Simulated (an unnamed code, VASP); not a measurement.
# RuPt19: results and run times by method

The system is a slab of composition RuPt19. A relaxation of the atoms at the r²SCAN+rVV10 level (20 atoms, 6×6×1 k mesh) needed 4.0 min in the unnamed code, on 4 threads of an Intel Xeon at 2.7 GHz.

Starting cell: 20 atoms, edges of 5.550, 5.550 and 21.064 Å, angles of 90°, 90° and 120°. Relaxation of the atoms, computed with the unnamed code. Settings: plane waves to 500 eV with PAW (an earlier set); a 6×6×1 k mesh; no spin polarisation. r²SCAN+rVV10 took 4.0 min on 4 threads of an Intel Xeon at 2.7 GHz. Result: no gap.

Another structure of this composition, at the start: 20 atoms, edges of 5.506, 5.506 and 20.992 Å, angles of 90°, 90° and 120°. Relaxation of the atoms, run with VASP 6.6.1. Settings: plane waves to 450 eV with PAW (Pt, Ru_pv); a 6×6×1 k mesh; no spin polarisation; LDA. Result: no gap.

The r²SCAN+rVV10 run was launched with `dft run input.yaml --threads 4 --pin off --max-ram 12288MiB --backend cpu --events-out ev --progress --plain --runs-dir out`.

Each time is the wall time of a single run on a host shared with other jobs, which makes it rough. The unnamed code was a development build of December 2026, and later builds may differ in speed. Results belong to these settings; their convergence is not shown here.
